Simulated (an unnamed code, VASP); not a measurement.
# How long does G₀W₀@PBE take for MnO2?

The system is a crystal of composition MnO2. A run at the G₀W₀@PBE level (3 atoms, 3×3×3 k mesh) needed 79 s in VASP, with 4 MPI ranks on an Intel Xeon 6975P-C (Granite Rapids).

Cell: 3 atoms, space group R-3m, edges of 4.872 Å, angles of 34.1°, 10.80 Å³ per atom. Single points, run with VASP 6.6.1.

| Method | Basis | k mesh | Gap (eV) | Pressure (GPa) | Largest force (eV/Å) | Net moment (μB) | Wall time | Hardware | Notes |
| --- | --- | --- | --- | --- | --- | --- | --- | --- | --- |
| PBE+U | PAW (Mn_pv, O), 520 eV | 12×12×12 | none | −2.3 | 0.220 | – | 5.0 min | 1 MPI rank, Intel Xeon 6975P-C (Granite Rapids) | U = 3.9 eV on Mn; no spin polarisation; also forces and stress |
| r²SCAN | PAW (Mn_pv, O), 520 eV | 11×11×11 | 1.92 | 0.5 | 0.006 | 3.00 | 9.4 min | 1 MPI rank, Intel Xeon 6975P-C (Granite Rapids) | spin-polarised; also forces, stress and populations |
| G₀W₀@HSE06 | PAW (Mn_GW, O_GW), 500 eV | 3×3×3 | 4.01 | – | – | – | 8.4 min | 4 MPI ranks, Intel Xeon 6975P-C (Granite Rapids) | 96 bands; screening to 130 eV; PRECFOCK = Fast; spin-polarised; also populations |
| G₀W₀@PBE | PAW (Mn_GW, O_GW), 500 eV | 3×3×3 | 2.76 | – | – | – | 79 s | 4 MPI ranks, Intel Xeon 6975P-C (Granite Rapids) | 96 bands; screening to 130 eV; PRECFOCK = Fast; spin-polarised; also populations |

No ratio to PBE+U is drawn for r²SCAN, G₀W₀@HSE06 or G₀W₀@PBE, since the runs differ in hardware or settings. The 4.01 eV of G₀W₀@HSE06 is a quasiparticle gap; its starting point has 3.63 eV. The time of r²SCAN includes a first step with PBE, which took 2.3 min. Of the 79 s for G₀W₀@PBE, the GW step itself took 21 s. A busy host probably lengthened the runs of G₀W₀@HSE06 and G₀W₀@PBE.

The cell is the same as above. Single points with forces, stress and bands on a path, run with the unnamed code. Settings: spin-polarised.

| Method | Basis | k mesh | Gap (eV) | Pressure (GPa) | Largest force (eV/Å) | Net moment (μB) | Hardware | Notes |
| --- | --- | --- | --- | --- | --- | --- | --- | --- |
| PBEsol | all-electron LAPW | 11×11×11 | 0.78 | −2.0 | 0.161 | 3.00 | 4 threads, Intel Xeon 6975P-C (Granite Rapids) |  |
| r²SCAN | PAW, 500 eV | 11×11×11 | 1.95 | −0.6 | 0.079 | 3.00 | 2 threads, Intel Xeon Platinum 8259CL (Cascade Lake) |  |
| HSE06 | PAW, 420 eV | 8×8×8 | 3.51 | −2.8 | 0.437 | 3.00 | 1 × NVIDIA H100 + 2 threads, AMD EPYC 7R13 (Zen 3) | also fields on a grid |

No ratio to PBEsol is drawn for r²SCAN or HSE06, since the runs differ in hardware and settings.

Each step of the G₀W₀@PBE run was launched with `mpirun -np 4 vasp_std > vasp.out`.

Each time is the wall time of a single run on a host shared with other jobs, which makes it rough. The unnamed code was a development build of December 2026. Gaps are read on the k mesh, which can miss the band edges. The 3×3×3 mesh is coarse, and a denser one would cost more. Some runs may not have reached the lowest state. Results belong to these settings; their convergence is not shown here.
